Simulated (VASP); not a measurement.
# LuPt2Si2 at 2 levels of theory: results, times and hardware

The system is a periodic cell of composition LuPt2Si2. A run at the r²SCAN level (25 atoms, 3×3×3 k mesh) took 58 min in VASP, with 1 MPI rank on an AMD EPYC (Zen 5).

Cell: 25 atoms, space group I4/mmm, edges of 8.163 Å, angles of 106.7°, 110.9° and 110.9°, 16.72 Å³ per atom. Single points with forces and stress, run with VASP 6.6.1. Settings: a 3×3×3 k mesh; no spin polarisation.
- PBE+U (plane waves to 600 eV with PAW (Lu, Pt, Si); U = 4 eV on Pt): 1.7 min on one NVIDIA H100 GPU and 4 MPI ranks on an AMD EPYC 7R13 (Zen 3); no gap, pressure −1.2 GPa, largest force 0.226 eV/Å
- r²SCAN (plane waves to 660 eV with PAW (Lu, Pt, Si)): 58 min with 1 MPI rank on an AMD EPYC (Zen 5); no gap, pressure 0.2 GPa, largest force 0.072 eV/Å

No cost ratio is given, since the runs differ in hardware and settings. The time of r²SCAN includes a first step with PBE, which took 15 min. A busy host probably lengthened the run of PBE+U.

Each step of the r²SCAN run was launched with `mpirun -np 1 vasp_std > vasp.out`.

Times are wall-clock times, each measured once on a host shared with other jobs, which makes it rough. Other jobs may have used the GPU too. The results hold for the settings shown, and need not be converged.
